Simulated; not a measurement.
# Sr2LuTaO6 at 2 levels of theory: results, times and hardware

The system is a crystal of composition Sr2LuTaO6. A run at the r²SCAN level (20 atoms, 4×3×4 k mesh) took 4.2 min, on 1 thread of an Arm Neoverse V1. Every run below took under five minutes.

Cell: 20 atoms, space group Pnn2, edges of 5.891, 8.298 and 5.863 Å, angles of 90°, 14.33 Å³ per atom. Single points with forces, stress, populations and field gradients, computed with an electronic-structure code. Settings: a 4×3×4 k mesh; no spin polarisation. Each run used 1 thread of an Arm Neoverse V1.

| Method | Basis | Gap (eV) | Pressure (GPa) | Largest force (eV/Å) | Wall time | Notes |
| --- | --- | --- | --- | --- | --- | --- |
| PBE | PAW, 420 eV | 3.42 | 0.9 | 0.281 | 2.2 min |  |
| r²SCAN | PAW, 500 eV | 3.85 | −3.0 | 0.443 | 4.2 min | also fields on a grid |

No cost ratio is given, since the runs differ in settings.

The r²SCAN run was launched with `dft run input.yaml --threads 1 --pin off --max-ram 2560MiB --backend cpu --events-out ev --progress --plain --runs-dir out`.

Each time is the wall time of a single run on a shared host, where other jobs can slow it. The times of the program are those of a development build of December 2026. Gaps are read on the k mesh, which can miss the band edges. The results hold for the settings shown, and need not be converged.
